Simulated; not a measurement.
# How long does r²SCAN take for C5H6BrCl?

C5H6BrCl (SMILES CC1(Br)CC1=CCl) has 13 atoms, and is taken here as neutral and with spin multiplicity 1. A run at the r²SCAN-D4/def2-SVP level (150 basis functions) finished in 1.4 s, on 4 threads of an Intel Xeon 6975P-C (Granite Rapids). Every run below took under ten seconds.

Neighbour distances: C–Br 1.96 Å, C–Cl 1.73 Å, C–C 1.31 to 1.51 Å, C–H 1.08 to 1.09 Å. Single points, run with an electronic-structure code. Each one ran with 4 threads of an Intel Xeon 6975P-C (Granite Rapids).
- r²SCAN-D4 (def2-SVP, 150 functions; no search from other starts): 1.4 s; energy −3227.68477 hartree
- HF (STO-3G, 58 functions): 0.24 s; energy −3189.68519 hartree

No cost ratio is given, since the runs differ in settings.

The r²SCAN-D4/def2-SVP run was launched with `dft run input.yaml --threads 4 --pin off --max-ram 7830MiB --events-out events.jsonl --progress --plain --runs-dir runs`.

Times are wall-clock times, each measured once on a shared host, where other jobs can slow it. The times of the program are those of a development build of December 2026. Unless noted, its times include a search for a lower state from other starts. Results belong to these settings; their convergence is not shown here.
